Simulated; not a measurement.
# How long does HSE06 take for NaGaTe2?

The system is a crystal of composition NaGaTe2. A run at the HSE06 level (4 atoms, 4×4×4 k mesh) took 25 s, on 4 threads of an Intel Xeon 6975P-C (Granite Rapids).

Cell: 4 atoms, space group R-3m, edges of 7.947 Å, angles of 29.9°, 27.63 Å³ per atom. Single points, computed with an electronic-structure code. Settings: no spin polarisation.

| Method | Basis | k mesh | Gap (eV) | Pressure (GPa) | Largest force (eV/Å) | Wall time | Hardware | Notes |
| --- | --- | --- | --- | --- | --- | --- | --- | --- |
| PBE | PAW, 420 eV | 6×6×6 | none | 1.0 | 0.113 | 1.1 s | 4 threads, Intel Xeon 6975P-C (Granite Rapids) | also forces and stress |
| r²SCAN | PAW, 500 eV | 6×6×6 | none | – | – | 59 s | 4 threads, Arm Neoverse N1 | also bands on a path, fields on a grid and Wannier functions |
| HSE06 | PAW, 420 eV | 4×4×4 | 0.07 | −0.1 | 0.230 | 25 s | 4 threads, Intel Xeon 6975P-C (Granite Rapids) | also forces, stress and fields on a grid |

No ratio to PBE is drawn for r²SCAN or HSE06, since the runs differ in hardware or settings.

The HSE06 run was launched with `dft run input.yaml --threads 4 --pin off --max-ram 3686MiB --backend cpu --events-out ev --progress --plain --runs-dir out`.

Times are wall-clock times, each measured once on a host shared with other jobs, which makes it rough. The program was a development build of December 2026, and later builds may differ in speed. Gaps are read on the k mesh, which can miss the band edges. The results hold for the settings shown, and need not be converged.
